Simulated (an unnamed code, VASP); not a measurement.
# The cost of calculations on PbAs

The system is a crystal of composition PbAs. A run at the r²SCAN level (2 atoms, 9×9×9 k mesh) needed 29 s in the unnamed code, on 1 thread of an Intel Xeon Platinum 8488C (Sapphire Rapids), building on an earlier run.

Starting cell: 2 atoms, space group F-43m, edges of 4.503 Å, angles of 60°, 32.28 Å³ per atom. Relaxation of cell and atoms, computed with VASP 6.6.1. Settings: plane waves to 500 eV with PAW (As, Pb_d); a 6×6×6 k mesh; no spin polarisation; PBE with 1 MPI rank on an AMD EPYC (Zen 5). Result: relaxed volume 36.76 Å³/atom, no gap.

Another cell: 2 atoms, space group F-43m, edges of 4.512 Å, angles of 60°, 32.49 Å³ per atom. Single point with forces, stress, bands on a path, DOS, Bader charges, populations and fields on a grid, run with the unnamed code. Settings: plane waves to 500 eV with PAW; a 9×9×9 k mesh; no spin polarisation; started from an earlier run. r²SCAN took 29 s on 1 thread of an Intel Xeon Platinum 8488C (Sapphire Rapids). Result: no gap, pressure 4.4 GPa.

The r²SCAN run was launched with `dft run input.yaml --threads 1 --pin off --max-ram 2560MiB --backend cpu --events-out ev --progress --plain --runs-dir out`.

Times are wall-clock times, each measured once on a host shared with other jobs, which makes it rough. The times of the unnamed code are those of a development build of December 2026. The results hold for the settings shown, and need not be converged.
